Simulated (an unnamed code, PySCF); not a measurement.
# What r²SCAN cost for C2H13PSi3

C2H13PSi3 (SMILES C[Si]([SiH3])(P)C[SiH3]) has 19 atoms, and is taken here as neutral and with spin multiplicity 1.

Neighbour distances include: Si–P 2.27 Å, Si–Si 2.34 Å, Si–C 1.90 to 1.92 Å, P–H 1.38 Å. Single points, computed with the unnamed code. Each run used 4 threads of an Arm Neoverse V1.
- r²SCAN-D4 (def2-SVP, 165 functions; no search from other starts): 3.3 s; energy −1293.28551 hartree
- HF (STO-3G, 59 functions): 0.28 s; energy −1276.17364 hartree

No ratio is drawn from the two times, since the runs differ in settings.

Neighbour distances include: Si–P 2.27 Å, Si–Si 2.34 Å, Si–C 1.90 to 1.92 Å, P–H 1.38 Å. NMR calculation with field gradients and fields on a grid, run with PySCF 2.14.0 (with in-house routines). Settings: pcSseg-1 (195 functions); density fitting; PBE0. Result: mean C shielding 188.5 ppm, mean H shielding 29.75 ppm, HOMO–LUMO gap 7.04 eV.

The r²SCAN-D4/def2-SVP run was launched with `dft run input.yaml --threads 4 --pin off --max-ram 7830MiB --events-out events.jsonl --progress --plain --runs-dir runs`.

Times are wall-clock times, each measured once on a host shared with other jobs, which makes it rough. The times of the unnamed code are those of a development build of December 2026. Unless noted, its times include a search for a lower state from other starts. The results hold for the settings shown, and need not be converged.
